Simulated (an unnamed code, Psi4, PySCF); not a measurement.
# How long does CCSD(T) take for C7H8S?

C7H8S (SMILES CSc1ccccc1) has 16 atoms, and is taken here as neutral and with spin multiplicity 1. A run at the CCSD(T)/def2-TZVPP level (371 basis functions) finished in 19 s in the unnamed code, on one NVIDIA H100 GPU and 2 threads of an AMD EPYC 7R13 (Zen 3).

Neighbour distances: C–S 1.75 to 1.79 Å, C–C 1.38 to 1.40 Å, C–H 1.08 to 1.09 Å. Single points, computed with the unnamed code. Each one ran with one NVIDIA H100 GPU and 2 threads of an AMD EPYC 7R13 (Zen 3).

| Method | Basis | Energy (hartree) | Correlation energy (hartree) | HOMO–LUMO gap (eV) | Dipole (D) | Wall time | Notes |
| --- | --- | --- | --- | --- | --- | --- | --- |
| LDA | def2-TZVPP (371 functions) | −665.97734 | – | 3.77 | – | 3.0 s |  |
| revPBE-D4 | def2-TZVPP (371 functions) | −669.76844 | – | 3.89 | – | 3.4 s |  |
| B97M-V | def2-TZVPP (371 functions) | −669.78101 | – | 4.30 | – | 7.0 s |  |
| r²SCAN-D4 | def2-TZVPP (371 functions) | −669.68015 | – | 4.20 | 1.34 | 4.7 s | also forces |
| HSE06-D4 | def2-TZVPP (371 functions) | −669.38549 | – | 4.98 | – | 6.0 s |  |
| PBE0-D4 | def2-TZVPP (371 functions) | −669.40959 | – | 5.74 | – | 4.4 s |  |
| r²SCANh-D4 | def2-TZVPP (371 functions) | −669.66645 | – | 4.90 | – | 8.5 s |  |
| PBE-QIDH | def2-TZVPP (371 functions) | −669.26453 | – | – | – | 4.3 s | 12 frozen orbitals |
| MP2 | def2-QZVPP (709 functions) | −668.77898 | −1.38514 | – | – | 12 s | 12 frozen orbitals |
| RPA@PBE | def2-TZVPP (371 functions) | −669.38577 | −2.08958 | – | – | 6.5 s | 12 frozen orbitals |
| CCSD(T) | def2-TZVPP (371 functions) | −668.78274 | −1.41158 | – | – | 19 s | 12 frozen orbitals |

No ratio to LDA/def2-TZVPP is drawn for the higher levels, because of different settings or a GPU on a shared host.

Neighbour distances: C–S 1.75 to 1.79 Å, C–C 1.38 to 1.40 Å, C–H 1.08 to 1.09 Å. Single points, computed with Psi4 1.11. Settings: def2-SVP (156 functions).

| Method | Energy (hartree) | Correlation energy (hartree) | HOMO–LUMO gap (eV) | Dipole (D) | Hardware | Notes |
| --- | --- | --- | --- | --- | --- | --- |
| PBE | −668.89660 | – | 3.92 | 1.29 | 1 thread, Intel Xeon Platinum 8259CL (Cascade Lake) | also forces |
| TPSS | −669.50910 | – | 4.14 | 1.33 | 1 thread, Intel Xeon Platinum 8259CL (Cascade Lake) | also forces |
| HF | −666.93635 | – | 11.59 | 1.43 | 1 thread, Intel Xeon Platinum 8259CL (Cascade Lake) | also forces |
| BHLYP | −669.25218 | – | 7.76 | 1.31 | 1 thread, Intel Xeon Platinum 8259CL (Cascade Lake) | also forces |
| B2PLYP | −668.97715 | – | – | – | 1 thread, Intel Xeon 6975P-C (Granite Rapids) | 12 frozen orbitals; density fitting for correlation |
| MP2 | −667.99186 | −1.05551 | – | – | 1 thread, Intel Xeon Platinum 8259CL (Cascade Lake) | 12 frozen orbitals |

The geometry is the same as just above. Single points, computed with the unnamed code. Hardware for each run: 4 threads of an Arm Neoverse V1.

| Method | Basis | Energy (hartree) | Correlation energy (hartree) | HOMO–LUMO gap (eV) | Dipole (D) | Wall time | Notes |
| --- | --- | --- | --- | --- | --- | --- | --- |
| PBEsol | 6-31G* (140 functions) | −667.39670 | – | 4.06 | 1.42 | 2.2 s | also forces |
| CCSDT | STO-3G (52 functions) | −660.18166 | −0.52702 | – | – | 26 s | 12 frozen orbitals |

No ratio is drawn from the two times, since the runs differ in settings.

Neighbour distances: C–S 1.75 to 1.79 Å, C–C 1.38 to 1.40 Å, C–H 1.08 to 1.09 Å. NMR calculations, computed with PySCF 2.14.0 (with in-house routines). Settings: pcSseg-2 (407 functions); density fitting. Each one ran with 2 threads of an Intel Xeon at 2.5 GHz.

| Method | Mean C shielding (ppm) | Mean H shielding (ppm) | HOMO–LUMO gap (eV) |
| --- | --- | --- | --- |
| KT3 | 72.6 | 26.26 | 3.97 |
| B97-2 | 67.3 | 26.13 | 5.48 |

The CCSD(T)/def2-TZVPP run was launched with `dft run in.yaml --threads 2 --pin off --events-out ev --progress --plain --max-ram 32768MiB --backend cuda --devices 0, --max-vram 18GiB`.

Times are wall-clock times, each measured once on a shared host, where other jobs can slow it. Other jobs may have used the GPU too. The unnamed code was a development build of December 2026, and later builds may differ in speed. Unless noted, its times include a search for a lower state from other starts. Results belong to these settings; their convergence is not shown here.
